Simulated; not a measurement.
# C2H7BGe at 2 levels of theory: results, times and hardware

C2H7BGe has 11 atoms, and is taken here as neutral and with spin multiplicity 1. A run at the r²SCAN-D4/def2-SVP level (109 basis functions) needed 4.2 s, on 2 threads of an AMD EPYC (Zen 3). Every run below took under ten seconds.

Neighbour distances include: Ge–C 2.24 to 2.40 Å, C–C 1.38 Å, B–C 1.58 Å, Ge–H 1.61 to 1.75 Å. Single points, computed with an electronic-structure code. Hardware for each run: 2 threads of an AMD EPYC (Zen 3).

| Method | Basis | Energy (hartree) | Wall time | Notes |
| --- | --- | --- | --- | --- |
| r²SCAN-D4 | def2-SVP (109 functions) | −2181.80122 | 4.2 s | no search from other starts |
| HF | STO-3G (40 functions) | −2154.89958 | 1.0 s |  |

No ratio is drawn from the two times, since the runs differ in settings.

The r²SCAN-D4/def2-SVP run was launched with `dft run input.yaml --threads 2 --pin off --max-ram 4350MiB --events-out events.jsonl --progress --plain --runs-dir runs`.

Each time is the wall time of a single run on a shared host, where other jobs can slow it. The times of the program are those of a development build of December 2026. Unless noted, its times include a search for a lower state from other starts. The results hold for the settings shown, and need not be converged.
